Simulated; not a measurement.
How long does CCSD(T) take for C2H3InO?

C2H3InO (SMILES C[C-]1[O][In+]1) has 7 atoms, and is taken here as neutral and with spin multiplicity 1. A run at the CCSD(T)/def2-TZVP level (161 basis functions) took 84 s, on 2 threads of an Intel Xeon at 2.5 GHz (Skylake/Cascade Lake). Every run below took under five minutes.

Neighbour distances include: In–O 2.51 Å, In–C 2.31 Å, C–O 1.23 Å, C–C 1.50 Å. Single points, computed with an electronic-structure code. Settings: core potential. Each run used 2 threads of an Intel Xeon at 2.5 GHz (Skylake/Cascade Lake).

Method   Basis                       Energy (hartree)  Correlation energy (hartree)  HOMO–LUMO gap (eV)  Dipole (D)  Wall time  Notes
PBE0     def2-TZVPD (197 functions)  −343.24777        –                             3.64                2.12        14 s       also forces
CCSD(T)  def2-TZVP (161 functions)   −342.46629        −0.86488                      –                   –           84 s       7 frozen orbitals

No ratio is drawn from the two times, since the runs differ in settings.

Another geometry was used too. Neighbour distances include: In–O 2.28 Å, In–C 2.31 Å, C–O 1.27 Å, C–C 1.51 Å. Single point, run with an electronic-structure code. Settings: def2-SVP (83 functions); no search from other starts; core potential. r²SCAN-D4 took 2.5 s on 2 threads of an Intel Xeon at 2.5 GHz (Skylake/Cascade Lake). Result: energy −343.22278 hartree.

The CCSD(T)/def2-TZVP run was launched with:
    dft run input.yaml --threads 2 --pin off --max-ram 4350MiB --events-out events.jsonl --progress --plain --runs-dir runs

Each time is the wall time of a single run on a host shared with other jobs, which makes it rough. The times of the program are those of a development build of December 2026. Unless noted, its times include a search for a lower state from other starts. The results hold for the settings shown, and need not be converged.
